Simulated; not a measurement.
# The cost of calculations on CH3ClF2Si2

CH3ClF2Si2 (SMILES F[Si](F)(Cl)C=[SiH2]) has 9 atoms, and is taken here as neutral and with spin multiplicity 3, which need not be its ground state. A run at the PBE0/def2-SVPD level (165 basis functions) finished in 6.9 s, on 2 threads of an Intel Xeon Platinum 8488C (Sapphire Rapids). Every run below took under ten seconds.

Neighbour distances include: Si–Cl 2.06 Å, Si–F 1.60 Å, Si–C 1.72 to 1.81 Å, Si–H 1.48 Å. Single point, computed with an electronic-structure code. Settings: def2-SVPD (165 functions); unrestricted. PBE0 took 6.9 s on 2 threads of an Intel Xeon Platinum 8488C (Sapphire Rapids). Result: energy −1277.70296 hartree.

Another geometry was used too. Neighbour distances include: Si–Cl 2.01 Å, Si–F 1.60 to 1.61 Å, Si–C 1.77 to 1.84 Å, Si–H 1.46 Å. Single point, computed with an electronic-structure code. Settings: def2-SVP (111 functions); unrestricted; no search from other starts. r²SCAN-D4 took 4.8 s on 2 threads of an Intel Xeon Platinum 8488C (Sapphire Rapids). Result: energy −1278.13377 hartree.

The PBE0/def2-SVPD run was launched with `dft run input.yaml --threads 2 --pin off --max-ram 4350MiB --events-out events.jsonl --progress --plain --runs-dir runs`.

Each time is the wall time of a single run on a host shared with other jobs, which makes it rough. The times of the program are those of a development build of December 2026. Unless noted, its times include a search for a lower state from other starts. The results hold for the settings shown, and need not be converged.
